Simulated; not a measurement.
B2Pb at 7 levels of theory: results, times and hardware

B2Pb has 3 atoms, and is taken here as neutral and with spin multiplicity 1. A run at the PBE0-D4/def2-SVPD level (72 basis functions) took 0.49 s, on 4 threads of an Arm Neoverse V2. Every run below took under ten seconds.

Neighbour distances: B–Pb 2.32 Å, B–B 1.51 Å. Single points, computed with an electronic-structure code. Settings: core potential. Each one ran with 4 threads of an Arm Neoverse V2.

Method     Basis                     Energy (hartree)  Wall time  Notes
LDA        def2-TZVPPD               −241.58982        1.4 s
PBE-D4     def2-TZVPPD               −242.36131        1.9 s
r²SCAN-D4  def2-TZVPPD               −242.45400        3.9 s
B3LYP-D4   def2-TZVPPD               −242.47338        1.1 s
PBE0-D4    def2-SVPD (72 functions)  −242.26461        0.49 s
ωB97M-V    def2-TZVPPD               −242.29404        7.7 s
B2PLYP     def2-TZVPPD               −242.12689        2.3 s      6 frozen orbitals

With matching settings and hardware, r²SCAN-D4/def2-TZVPPD took about 2.1 times as long as PBE-D4/def2-TZVPPD, ωB97M-V/def2-TZVPPD about 4.2 times and B2PLYP/def2-TZVPPD about 1.2 times. No ratio to PBE-D4/def2-TZVPPD is drawn for PBE0-D4/def2-SVPD, since the runs differ in settings.

The PBE0-D4/def2-SVPD run was launched with:
    dft run input.yaml --threads 4 --pin off --max-ram 10240MiB --backend cpu --events-out ev --progress --plain --runs-dir out

Each time is the wall time of a single run on a host shared with other jobs, which makes it rough. The program was a development build of December 2026, and later builds may differ in speed. Unless noted, its times include a search for a lower state from other starts. Results belong to these settings; their convergence is not shown here.
